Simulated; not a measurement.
# What PBE and r²SCAN cost for ScAu2

The system is a crystal of composition ScAu2. A relaxation of cell and atoms at the r²SCAN level (3 atoms, 18×18×18 k mesh) finished in 11 min, on 1 thread of an Arm Neoverse N1.

Starting cell: 3 atoms, space group I4/mmm, edges of 5.054 Å, angles of 138.9°, 138.9° and 59.5°, 18.38 Å³ per atom. Relaxations of cell and atoms, computed with an electronic-structure code. Settings: an 18×18×18 k mesh; no spin polarisation.
- PBE (plane waves to 420 eV with PAW; also fields on a grid): 3.7 min on 1 thread of an Intel Xeon Platinum 8259CL (Cascade Lake); relaxed volume 18.71 Å³/atom, no gap
- r²SCAN (plane waves to 500 eV with PAW): 11 min on 1 thread of an Arm Neoverse N1; relaxed volume 18.31 Å³/atom, no gap

No cost ratio is given, since the runs differ in hardware and settings.

The r²SCAN run was launched with `dft run input.yaml --threads 1 --pin off --max-ram 2560MiB --backend cpu --events-out ev --progress --plain --runs-dir out`.

Times are wall-clock times, each measured once on a shared host, where other jobs can slow it. The program was a development build of December 2026, and later builds may differ in speed. Results belong to these settings; their convergence is not shown here.
